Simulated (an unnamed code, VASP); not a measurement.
# How long does HSE06 take for MnZnSi2N4?

The system is a crystal of composition MnZnSi2N4. A run at the HSE06 level (16 atoms, 4×2×4 k mesh) took 2.6 min in the unnamed code, on 8 threads of an Arm Neoverse V1.

Cell: 16 atoms, space group P2_1, edges of 5.290, 6.395 and 5.106 Å, angles of 90°, 90° and 90.1°, 10.79 Å³ per atom. Single point with bands on a path and populations, computed with the unnamed code. Settings: plane waves to 420 eV with PAW; a 4×2×4 k mesh; spin-polarised. HSE06 took 2.6 min on 8 threads of an Arm Neoverse V1. Result: gap 3.41 eV, net moment 10.00 μB.

The cell is the same as above. Single point with forces, stress and populations, computed with VASP 6.6.1. Settings: plane waves to 600 eV with PAW (Mn_pv, N, Si, Zn); a 6×4×6 k mesh; spin-polarised; PBE. Result: gap 1.15 eV, pressure 0.0 GPa, largest force 0.048 eV/Å, net moment 10.00 μB.

The HSE06 run was launched with `dft run input.yaml --threads 8 --pin off --max-ram 22528MiB --backend cpu --events-out ev --progress --plain --runs-dir out`.

Times are wall-clock times, each measured once on a shared host, where other jobs can slow it. The times of the unnamed code are those of a development build of December 2026. With spin, its times can include a search for a lower state. Gaps are read on the k mesh, which can miss the band edges. Some runs may not have reached the lowest state. Results belong to these settings; their convergence is not shown here.
